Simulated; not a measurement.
# The cost of calculations on SiH2S2

SiH2S2 (SMILES [SiH2]1SS1) has 5 atoms, and is taken here as neutral and with spin multiplicity 1. A run at the CCSD(T)/def2-QZVPP level (270 basis functions) took 5.6 min, on 2 threads of an Arm Neoverse V2.

Neighbour distances: S–S 2.15 Å, Si–S 2.09 Å, Si–H 1.48 Å. Single points, run with an electronic-structure code. Hardware for each run: 2 threads of an Arm Neoverse V2.

| Method | Basis | Energy (hartree) | Correlation energy (hartree) | HOMO–LUMO gap (eV) | Dipole (D) | Wall time | Notes |
| --- | --- | --- | --- | --- | --- | --- | --- |
| BLYP-D4 | def2-TZVPP (154 functions) | −1087.14374 | – | 2.57 | – | 1.2 s |  |
| revPBE-D4 | def2-TZVPP (154 functions) | −1086.95216 | – | 2.64 | – | 1.1 s |  |
| B97M-V | def2-TZVPP (154 functions) | −1086.86481 | – | 3.18 | – | 5.5 s |  |
| r²SCAN-D4 | def2-TZVPP (154 functions) | −1087.06123 | – | 2.99 | 1.96 | 3.2 s | also forces |
| BHLYP-D4 | def2-TZVPP (154 functions) | −1087.13909 | – | 6.84 | – | 1.8 s |  |
| HSE06-D4 | def2-TZVPP (154 functions) | −1086.72472 | – | 3.98 | – | 1.8 s |  |
| PBE0-D4 | def2-TZVPP (154 functions) | −1086.74607 | – | 4.76 | – | 1.5 s |  |
| PBE-QIDH | def2-TZVPP (154 functions) | −1086.48253 | – | – | – | 2.9 s | 15 frozen orbitals |
| RPA@PBE | def2-TZVPP (154 functions) | −1085.97119 | −0.79747 | – | – | 2.1 s | 15 frozen orbitals |
| CCSD(T) | def2-TZVPP (154 functions) | −1085.74345 | −0.52642 | – | – | 4.9 s | 15 frozen orbitals |
| CCSD(T) | def2-QZVPP (270 functions) | −1085.81443 | −0.56594 | – | – | 5.6 min | 15 frozen orbitals |

On like hardware and at like settings, PBE-QIDH/def2-TZVPP took about 2.3 times as long as BLYP-D4/def2-TZVPP, RPA@PBE/def2-TZVPP about 1.7 times and CCSD(T)/def2-TZVPP about 3.9 times. No ratio to BLYP-D4/def2-TZVPP is drawn for r²SCAN-D4/def2-TZVPP or CCSD(T)/def2-QZVPP, since the runs differ in settings.

The CCSD(T)/def2-QZVPP run was launched with `dft run in.yaml --threads 2 --pin off --events-out ev --progress --plain --max-ram 4352MiB`.

Times are wall-clock times, each measured once on a host shared with other jobs, which makes it rough. The times of the program are those of a development build of December 2026. Unless noted, its times include a search for a lower state from other starts. Results belong to these settings; their convergence is not shown here.
